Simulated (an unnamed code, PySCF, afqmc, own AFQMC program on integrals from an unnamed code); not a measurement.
# GeH2: results and run times by method

GeH2 has 3 atoms, and is taken here as neutral and with spin multiplicity 3, which need not be its ground state. A run at the full CI/aug-cc-pVDZ level (54 basis functions) finished in 3.5 s in the unnamed code, on one NVIDIA H100 GPU and 5 threads of an AMD EPYC 7R13 (Zen 3).

Neighbour distances: Ge–H 1.62 Å. Single points, computed with the unnamed code.

| Method | Basis | Energy (hartree) | Correlation energy (hartree) | Wall time | Hardware | Notes |
| --- | --- | --- | --- | --- | --- | --- |
| PBE | aug-cc-pVTZ (105 functions) | −2077.80819 | – | 3.1 s | 1 × NVIDIA H100 + 2 threads, AMD EPYC 7R13 (Zen 3) | unrestricted |
| r²SCAN | aug-cc-pVTZ (105 functions) | −2078.11912 | – | 2.7 s | 1 × NVIDIA H100 + 2 threads, AMD EPYC 7R13 (Zen 3) | unrestricted |
| HF | aug-cc-pVTZ (105 functions) | −2076.48245 | – | 1.2 s | 1 thread, AMD EPYC 7R13 (Zen 3) | unrestricted |
| B3LYP | aug-cc-pVTZ (105 functions) | −2078.17789 | – | 3.0 s | 1 × NVIDIA H100 + 2 threads, AMD EPYC 7R13 (Zen 3) | unrestricted |
| PBE0 | aug-cc-pVTZ (105 functions) | −2077.86413 | – | 3.2 s | 1 × NVIDIA H100 + 2 threads, AMD EPYC 7R13 (Zen 3) | unrestricted |
| ωB97M-V | aug-cc-pVTZ (105 functions) | −2078.00200 | – | 7.0 s | 1 × NVIDIA H100 + 2 threads, AMD EPYC 7R13 (Zen 3) | unrestricted |
| B2PLYP | aug-cc-pVTZ (105 functions) | −2077.71139 | – | 3.6 s | 1 × NVIDIA H100 + 2 threads, AMD EPYC 7R13 (Zen 3) | 14 frozen orbitals; unrestricted |
| RPA@PBE | aug-cc-pVTZ (105 functions) | −2076.67200 | −0.21626 | 4.2 s | 1 × NVIDIA H100 + 2 threads, AMD EPYC 7R13 (Zen 3) | 14 frozen orbitals; unrestricted |
| CCSD(T) | aug-cc-pVTZ (105 functions) | −2076.59733 | −0.11486 | 2.6 s | 1 × NVIDIA H100 + 2 threads, AMD EPYC 7R13 (Zen 3) | 14 frozen orbitals; unrestricted |
| CCSDT(Q) | aug-cc-pVTZ (105 functions) | −2076.59826 | −0.11579 | 11 s | 1 × NVIDIA H100 + 2 threads, AMD EPYC 7R13 (Zen 3) | 14 frozen orbitals; unrestricted |
| CCSDTQ | aug-cc-pVDZ (54 functions) | −2076.51175 | −0.10108 | 6.0 s | 1 × NVIDIA H100 + 5 threads, AMD EPYC 7R13 (Zen 3) | 14 frozen orbitals; unrestricted |
| full CI | aug-cc-pVDZ (54 functions) | −2076.51133 | – | 3.5 s | 1 × NVIDIA H100 + 5 threads, AMD EPYC 7R13 (Zen 3) | 14 frozen orbitals; restricted open-shell |

No ratio to PBE/aug-cc-pVTZ is drawn for the higher levels, because of different hardware or settings or searches for a lower state. CCSDT(Q)/aug-cc-pVTZ lies 0.93 millihartree below CCSD(T)/aug-cc-pVTZ.

Another geometry was used too. Neighbour distances: Ge–H 1.59 Å. Single point, computed with afqmc (an in-house AFQMC program). Settings: cc-pVDZ (37 functions); unrestricted; 6 correlated electrons; integrals made beforehand. AFQMC/HF (phaseless, with the HF trial state; statistical error 0.46 millihartree) result: energy −2076.50598 hartree.

Neighbour distances: Ge–H 1.59 Å. Single points, run with PySCF 2.14.0. Settings: STO-6G (20 functions); unrestricted. Each run used 1 thread of an Arm Neoverse V1.

| Method | Energy (hartree) | Correlation energy (hartree) | Dipole (D) | Notes |
| --- | --- | --- | --- | --- |
| PBE | −2066.30134 | – | 0.36 |  |
| r²SCAN | −2066.76281 | – | 0.63 |  |
| B3LYP | −2066.66590 | – | 0.63 |  |
| B2PLYP | −2066.31919 | – | – | 9 frozen orbitals |
| MP2 | −2065.34363 | −0.02555 | – | 9 frozen orbitals |
| CISD | −2065.35912 | −0.04103 | – | 9 frozen orbitals |
| CCSD(T) | −2065.36003 | −0.04194 | – | 9 frozen orbitals |
| CCSDT | −2065.36019 | −0.04211 | – | 9 frozen orbitals |

CCSDT lies 0.16 millihartree below CCSD(T).

Another geometry was used too. Neighbour distances: Ge–H 1.54 Å. The geometry need not be a minimum. Single points, computed with the unnamed code. Settings: cc-pVDZ (37 functions). Hardware for each run: 1 thread of an Arm Neoverse V1.

| Method | Energy (hartree) | Wall time | Notes |
| --- | --- | --- | --- |
| PBE | −2077.75187 | 0.81 s | unrestricted |
| MRCISD+Q(4,4) | −2076.52164 | 1.1 s | frozen core; restricted open-shell |

No ratio is drawn from the two times, since the runs differ in settings.

The full CI/aug-cc-pVDZ run was launched with `dft run in.yaml --threads 5 --pin off --events-out ev --progress --plain --max-ram 90624MiB --backend cuda --devices 0, --max-vram 75GiB`.

Times are wall-clock times, each measured once on a shared host, where other jobs can slow it. Other jobs may have used the GPU too. The unnamed code was a development build of December 2026, and later builds may differ in speed. Unless noted, its times include a search for a lower state from other starts. Results belong to these settings; their convergence is not shown here.
